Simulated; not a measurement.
How long does CCSD(T) take for CH3ClFSi2?

CH3ClFSi2 (SMILES C[Si](F)=[Si]Cl) has 8 atoms, and is taken here as neutral and with spin multiplicity 2. A run at the CCSD(T)/def2-SVP level (97 basis functions) took 28 s, on 2 threads of an Intel Xeon Platinum 8259CL (Cascade Lake).

Neighbour distances include: Si–Cl 2.17 Å, Si–Si 2.34 Å, Si–F 1.62 Å, Si–C 1.88 Å. Single points, run with an electronic-structure code. Settings: unrestricted. Each run used 2 threads of an Intel Xeon Platinum 8259CL (Cascade Lake).

Method   Basis                       Energy (hartree)  Correlation energy (hartree)  Dipole (D)  Wall time  Notes
PBE0     def2-TZVPD (236 functions)  −1178.54697       –                             2.37        35 s       also forces
MP2      def2-TZVPP (230 functions)  −1177.37285       −0.81115                      –           23 s       17 frozen orbitals
CCSD(T)  def2-SVP (97 functions)     −1176.70329       −0.68599                      –           28 s       17 frozen orbitals

No ratio to PBE0/def2-TZVPD is drawn for MP2/def2-TZVPP or CCSD(T)/def2-SVP, since the runs differ in settings.

Another geometry was used too. Neighbour distances include: Si–Cl 2.10 Å, Si–Si 2.23 Å, Si–F 1.66 Å, Si–C 1.90 Å. Single point, computed with an electronic-structure code. Settings: def2-SVP (97 functions); unrestricted; no search from other starts. r²SCAN-D4 took 4.5 s on 2 threads of an Intel Xeon Platinum 8259CL (Cascade Lake). Result: energy −1178.38924 hartree.

The CCSD(T)/def2-SVP run was launched with:
    dft run input.yaml --threads 2 --pin off --max-ram 4350MiB --events-out events.jsonl --progress --plain --runs-dir runs

Times are wall-clock times, each measured once on a shared host, where other jobs can slow it. The times of the program are those of a development build of December 2026. Unless noted, its times include a search for a lower state from other starts. Results belong to these settings; their convergence is not shown here.
